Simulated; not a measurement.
# C6H8CuP at 3 levels of theory: results, times and hardware

C6H8CuP has 16 atoms, and is taken here with a charge of −1 and with spin multiplicity 2. A run at the B3LYP-D4/def2-SVP level (173 basis functions) finished in 17 s, on 4 threads of an Intel Xeon at 2.8 GHz, building on an earlier run. Every run below took under a minute.

Neighbour distances include: Cu–P 2.19 Å, Cu–C 1.90 Å, C–C 1.40 to 1.41 Å, P–H 1.42 Å. Single points, run with an electronic-structure code. Settings: def2-SVP (173 functions); unrestricted; no search from other starts. Hardware for each run: 4 threads of an Intel Xeon at 2.8 GHz.
- PBE-D4 (started from an earlier run): 9.5 s; energy −2214.07801 hartree
- B3LYP-D4 (started from an earlier run): 17 s; energy −2214.86815 hartree
- PBE0-D4: 24 s; energy −2214.12634 hartree

No ratio to PBE-D4 is drawn for B3LYP-D4 or PBE0-D4, because of different settings or a start from an earlier run. The highest filled level lies above zero in at least one run, where the extra charge is then held only by the finite basis.

The B3LYP-D4 run was launched with `dft run in.yaml --threads 4 --pin off --events-out ev --progress --plain --max-ram 4787MiB`.

Each time is the wall time of a single run on a shared host, where other jobs can slow it. The program was a development build of December 2026, and later builds may differ in speed. The results hold for the settings shown, and need not be converged.
